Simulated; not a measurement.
# How long does CCSD(T) take for C2H6F2GeO2?

C2H6F2GeO2 has 13 atoms, and is taken here with a charge of +1 and with spin multiplicity 2. A run at the CCSD(T)/def2-TZVPP level (318 basis functions) finished in 3.1 min, on one NVIDIA H100 GPU and 2 threads of an AMD EPYC 7R13 (Zen 3). Every run below took under five minutes.

Neighbour distances: Ge–F 1.71 Å, Ge–O 1.74 Å, C–O 1.42 Å, C–H 1.09 Å. Single points, computed with an electronic-structure code. Settings: unrestricted. Hardware for each run: one NVIDIA H100 GPU and 2 threads of an AMD EPYC 7R13 (Zen 3).

| Method | Basis | Energy (hartree) | Correlation energy (hartree) | Wall time | Notes |
| --- | --- | --- | --- | --- | --- |
| PBE-D4 | def2-TZVPP (318 functions) | −2506.11634 | – | 19 s |  |
| r²SCAN-D4 | def2-TZVPP (318 functions) | −2506.66740 | – | 22 s |  |
| B3LYP-D4 | def2-TZVPP (318 functions) | −2506.92476 | – | 15 s |  |
| PBE0-D4 | def2-TZVPP (318 functions) | −2506.15740 | – | 8.5 s |  |
| ωB97M-V | def2-TZVPP (318 functions) | −2506.60003 | – | 22 s |  |
| B2PLYP | def2-TZVPP (318 functions) | −2506.20979 | – | 23 s | 15 frozen orbitals |
| MP2 | def2-QZVPP (611 functions) | −2505.06729 | −1.87299 | 21 s | 15 frozen orbitals |
| CCSD(T) | def2-TZVPP (318 functions) | −2504.72879 | −1.59834 | 3.1 min | 15 frozen orbitals |

No ratio to PBE-D4/def2-TZVPP is drawn for the higher levels, because of different settings or searches for a lower state.

The CCSD(T)/def2-TZVPP run was launched with `dft run in.yaml --threads 2 --pin off --events-out ev --progress --plain --max-ram 32768MiB --backend cuda --devices 0, --max-vram 18GiB`.

Times are wall-clock times, each measured once on a host shared with other jobs, which makes it rough. Other jobs may have used the GPU too. The times of the program are those of a development build of December 2026. Unless noted, its times include a search for a lower state from other starts. The results hold for the settings shown, and need not be converged.
